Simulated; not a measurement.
# The cost of calculations on B4N3

B4N3 has 7 atoms, and is taken here with a charge of +1 and with spin multiplicity 1. A run at the MP2/def2-TZVP level (217 basis functions) took 4.5 s, on 4 threads of an Arm Neoverse V2, building on an earlier run. Every run below took under a minute.

Neighbour distances: B–N 1.28 to 1.32 Å, B–B 1.63 Å. Single points, run with an electronic-structure code. Settings: no search from other starts. Each one ran with 4 threads of an Arm Neoverse V2.

| Method | Basis | Energy (hartree) | Correlation energy (hartree) | HOMO–LUMO gap (eV) | Wall time | Notes |
| --- | --- | --- | --- | --- | --- | --- |
| PBE-D4 | def2-TZVP (217 functions) | −262.98509 | – | – | 4.9 s | started from an earlier run; also forces |
| r²SCAN-D4 | def2-TZVP (217 functions) | −263.15450 | – | – | 5.5 s | started from an earlier run |
| HF | STO-3G (35 functions) | −258.25376 | – | 2.17 | 0.15 s |  |
| PBE0-D4 | def2-TZVP (217 functions) | −262.95169 | – | 0.49 | 21 s | started from an earlier run |
| r²SCAN0-D4 | def2-TZVP (217 functions) | −263.08176 | – | 0.50 | 6.5 s | started from an earlier run |
| r²SCANh-D4 | def2-TZVP (217 functions) | −263.12469 | – | 0.21 | 6.5 s | started from an earlier run |
| B2PLYP | def2-TZVP (217 functions) | −263.21350 | – | – | 4.9 s | 7 frozen orbitals; started from an earlier run |
| MP2 | def2-TZVP (217 functions) | −262.75040 | −1.06981 | – | 4.5 s | 7 frozen orbitals; started from an earlier run |

No ratio to PBE-D4/def2-TZVP is drawn for the higher levels, since the runs differ in settings.

The MP2/def2-TZVP run was launched with `dft run in.yaml --threads 4 --pin off --events-out ev --progress --plain --max-ram 4787MiB`.

Each time is the wall time of a single run on a host shared with other jobs, which makes it rough. The program was a development build of December 2026, and later builds may differ in speed. Results belong to these settings; their convergence is not shown here.
